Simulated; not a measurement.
# The cost of calculations on C4H6Cl2Ge

C4H6Cl2Ge (SMILES ClC=CC(Cl)=[CH][GeH3]) has 13 atoms, and is taken here as neutral and with spin multiplicity 1. A run at the CCSD(T)/def2-SVP level (154 basis functions) needed 35 s, on 4 threads of an Arm Neoverse V2. Every run below took under a minute.

Neighbour distances include: Ge–C 1.94 Å, C–Cl 1.72 to 1.76 Å, C–C 1.35 to 1.45 Å, Ge–H 1.53 to 1.54 Å. Single points, computed with an electronic-structure code. Hardware for each run: 4 threads of an Arm Neoverse V2.

| Method | Basis | Energy (hartree) | Correlation energy (hartree) | Wall time | Notes |
| --- | --- | --- | --- | --- | --- |
| MP2 | def2-TZVPP (340 functions) | −3150.63788 | −1.28158 | 11 s | 23 frozen orbitals |
| CCSD(T) | def2-SVP (154 functions) | −3149.73261 | −1.12937 | 35 s | 23 frozen orbitals |

No ratio is drawn from the two times, since the runs differ in settings.

Another geometry was used too. Neighbour distances include: Ge–C 1.94 Å, C–Cl 1.71 to 1.74 Å, C–C 1.33 to 1.44 Å, Ge–H 1.49 Å. Single point, computed with an electronic-structure code. Settings: def2-SVP (154 functions); no search from other starts. r²SCAN-D4 took 2.0 s on 4 threads of an Arm Neoverse V2. Result: energy −3152.56862 hartree.

The CCSD(T)/def2-SVP run was launched with `dft run input.yaml --threads 4 --pin off --max-ram 7830MiB --events-out events.jsonl --progress --plain --runs-dir runs`.

Times are wall-clock times, each measured once on a shared host, where other jobs can slow it. The program was a development build of December 2026, and later builds may differ in speed. Unless noted, its times include a search for a lower state from other starts. Results belong to these settings; their convergence is not shown here.
